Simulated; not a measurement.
# The cost of calculations on Sc2CdS4

The system is a crystal of composition Sc2CdS4. A relaxation of cell and atoms at the r²SCAN level (14 atoms, 4×4×4 k mesh) took 96 s, on 1 thread of an Arm Neoverse V2.

Starting cell: 14 atoms, space group Fd-3m, edges of 7.630 Å, angles of 60°, 22.43 Å³ per atom. Relaxations of cell and atoms, run with an electronic-structure code. Settings: a 4×4×4 k mesh; no spin polarisation. Each run used 1 thread of an Arm Neoverse V2.
- PBE (plane waves to 420 eV with PAW): 41 s; relaxed volume 22.64 Å³/atom, gap 0.96 eV
- r²SCAN (plane waves to 500 eV with PAW): 96 s; relaxed volume 22.33 Å³/atom, gap 1.36 eV

No ratio is drawn from the two times, since the runs differ in settings.

The r²SCAN run was launched with `dft run input.yaml --threads 1 --pin off --max-ram 2560MiB --backend cpu --events-out ev --progress --plain --runs-dir out`.

Times are wall-clock times, each measured once on a shared host, where other jobs can slow it. The times of the program are those of a development build of December 2026. Gaps are read on the k mesh, which can miss the band edges. Results belong to these settings; their convergence is not shown here.
